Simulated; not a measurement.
# How long does r²SCAN take for TiRu34?

The system is a supercell of composition TiRu34. A run at the r²SCAN level (35 atoms, 2×2×2 k mesh) needed 14 s, on one NVIDIA H100 GPU and 2 threads of an AMD EPYC 7R13 (Zen 3).

Cell: 35 atoms, edges of 8.168, 8.168 and 8.574 Å, angles of 90°, 90° and 120°, 14.15 Å³ per atom. Single points with forces, run with an electronic-structure code. Settings: a 2×2×2 k mesh; no spin polarisation. Each one ran with one NVIDIA H100 GPU and 2 threads of an AMD EPYC 7R13 (Zen 3).

| Method | Basis | Gap (eV) | Largest force (eV/Å) | Wall time |
| --- | --- | --- | --- | --- |
| LDA | PAW (an earlier set), 420 eV | none | 0.208 | 7.4 s |
| PBEsol | PAW (an earlier set), 420 eV | none | 0.145 | 16 s |
| r²SCAN | PAW (an earlier set), 500 eV | none | 0.123 | 14 s |

No ratio to LDA is drawn for r²SCAN, since the runs differ in settings.

Each time is the wall time of a single run on a shared host, where other jobs can slow it. Other jobs may have used the GPU too. The program was a development build of December 2026, and later builds may differ in speed. Results belong to these settings; their convergence is not shown here.
